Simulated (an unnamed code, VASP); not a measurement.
# What r²SCAN cost for WHg3N4

The system is a crystal of composition WHg3N4. A relaxation of cell and atoms at the r²SCAN+rVV10 level (8 atoms, 8×8×8 k mesh) finished in 96 s in the unnamed code, on 4 threads of an Intel Xeon 6975P-C (Granite Rapids).

Starting cell: 8 atoms, space group R3m, edges of 12.342 Å, angles of 16.3°, 16.07 Å³ per atom. Relaxation of cell and atoms, computed with the unnamed code. Further output: fields on a grid. Settings: plane waves to 500 eV with PAW; an 8×8×8 k mesh; no spin polarisation. r²SCAN+rVV10 took 96 s on 4 threads of an Intel Xeon 6975P-C (Granite Rapids). Result: relaxed volume 16.13 Å³/atom, no gap.

The cell is the same as at the start above. Single point with forces, stress and fields on a grid, run with VASP 6.6.1. Settings: plane waves to 600 eV with PAW (Hg, N, W_sv); a 6×6×6 k mesh; no spin polarisation; PBEsol. Result: no gap, pressure 1.4 GPa, largest force 0.270 eV/Å.

The r²SCAN+rVV10 run was launched with `dft run input.yaml --threads 4 --pin off --max-ram 4608MiB --backend cpu --events-out ev --progress --plain --runs-dir out`.

Times are wall-clock times, each measured once on a host shared with other jobs, which makes it rough. The times of the unnamed code are those of a development build of December 2026. The results hold for the settings shown, and need not be converged.
